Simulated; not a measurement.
Timings for C5H8O2: PBE, B2PLYP and more

C5H8O2 has 15 atoms, and is taken here with a charge of +1 and with spin multiplicity 2. A run at the B2PLYP/def2-TZVPP level finished in 32 s, on 4 threads of an Arm Neoverse N1. Every run below took under a minute.

Neighbour distances: C–O 1.23 to 1.26 Å, C–C 1.45 to 1.48 Å, O–H 1.08 Å, C–H 1.08 to 1.10 Å. Single points, computed with an electronic-structure code. Settings: def2-TZVPP; unrestricted. Hardware for each run: 4 threads of an Arm Neoverse N1.

Method     Energy (hartree)  Wall time  Notes
LDA        −342.73685        9.7 s
PBE-D4     −345.22099        17 s
r²SCAN-D4  −345.44199        33 s
B3LYP-D4   −345.64541        25 s
PBE0-D4    −345.23642        27 s
ωB97M-V    −345.48487        54 s
B2PLYP     −345.34485        32 s       7 frozen orbitals

No ratio to PBE-D4 is drawn for the higher levels, because of searches for a lower state.

The B2PLYP run was launched with:
    dft run input.yaml --threads 4 --pin off --max-ram 10240MiB --backend cpu --events-out ev --progress --plain --runs-dir out

Each time is the wall time of a single run on a shared host, where other jobs can slow it. The program was a development build of December 2026, and later builds may differ in speed. Unless noted, its times include a search for a lower state from other starts. Results belong to these settings; their convergence is not shown here.
